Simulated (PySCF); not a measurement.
# CH10O2Si3 at 2 levels of theory: results, times and hardware

CH10O2Si3 (SMILES O[SiH](C[SiH3])O[SiH3]) has 16 atoms, and is taken here as neutral and with spin multiplicity 1. An NMR calculation at the PBE0/pcSseg-1 level (173 basis functions) took 39 s in PySCF, on 1 thread of an Arm Neoverse N1. Every run below took under a minute.

Neighbour distances include: Si–O 1.65 to 1.66 Å, Si–C 1.87 to 1.88 Å, Si–H 1.48 to 1.50 Å, O–H 0.96 Å. NMR calculations, run with PySCF 2.14.0 (with in-house routines). Settings: pcSseg-1 (173 functions); density fitting. Hardware for each run: 1 thread of an Arm Neoverse N1.

| Method | Mean C shielding (ppm) | Mean H shielding (ppm) | HOMO–LUMO gap (eV) | Wall time | Notes |
| --- | --- | --- | --- | --- | --- |
| PBE0 | 190.1 | 27.86 | 8.55 | 39 s | continuum solvent, cyclohexane |
| ωB97X-D | 190.4 | 28.08 | 12.16 | 50 s |  |

No ratio is drawn from the two times, since the runs differ in settings.

Each time is the wall time of a single run on a host shared with other jobs, which makes it rough. The results hold for the settings shown, and need not be converged.
